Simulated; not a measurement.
How long does CCSD(T) take for C2H7FSSi?

C2H7FSSi (SMILES C[SiH2]C(F)S) has 12 atoms, and is taken here as neutral and with spin multiplicity 1. A run at the CCSD(T)/def2-TZVPP level (275 basis functions) took 90 s, on 4 threads of an Intel Xeon Platinum 8559C (Emerald Rapids). Every run below took under five minutes.

Neighbour distances include: C–S 1.79 Å, Si–C 1.87 to 1.90 Å, C–F 1.39 Å, S–H 1.34 Å. Single points, run with an electronic-structure code. Hardware for each run: 4 threads of an Intel Xeon Platinum 8559C (Emerald Rapids).

Method     Basis                       Energy (hartree)  Correlation energy (hartree)  HOMO–LUMO gap (eV)  Dipole (D)  Wall time  Notes
PBE-D4     def2-TZVPP (275 functions)  −867.52731        –                             5.49                1.65        1.7 s      also forces
r²SCAN-D4  def2-TZVPP (275 functions)  −867.90626        –                             6.08                1.76        2.9 s      also forces
PBE0-D4    def2-TZVPP (275 functions)  −867.60105        –                             7.68                –           2.1 s
ωB97M-V    def2-TZVPP (275 functions)  −867.93082        –                             11.57               1.76        7.0 s      also forces
ωB97X-V    def2-TZVPP (275 functions)  −867.88854        –                             12.09               –           4.9 s
B2PLYP     def2-TZVPP (275 functions)  −867.66822        –                             –                   –           3.9 s      13 frozen orbitals
MP2        def2-QZVPP (521 functions)  −866.80967        −0.97442                      –                   –           17 s       13 frozen orbitals
CCSD(T)    def2-TZVPP (275 functions)  −866.80246        −0.99567                      –                   –           90 s       13 frozen orbitals

With matching settings and hardware, r²SCAN-D4/def2-TZVPP took about 1.7 times as long as PBE-D4/def2-TZVPP, and ωB97M-V/def2-TZVPP about 4.1 times. No ratio to PBE-D4/def2-TZVPP is drawn for the other higher levels, since the runs differ in settings.

The CCSD(T)/def2-TZVPP run was launched with:
    dft run in.yaml --threads 4 --pin off --events-out ev --progress --plain --max-ram 10444MiB

Times are wall-clock times, each measured once on a shared host, where other jobs can slow it. The times of the program are those of a development build of December 2026. Unless noted, its times include a search for a lower state from other starts. Results belong to these settings; their convergence is not shown here.
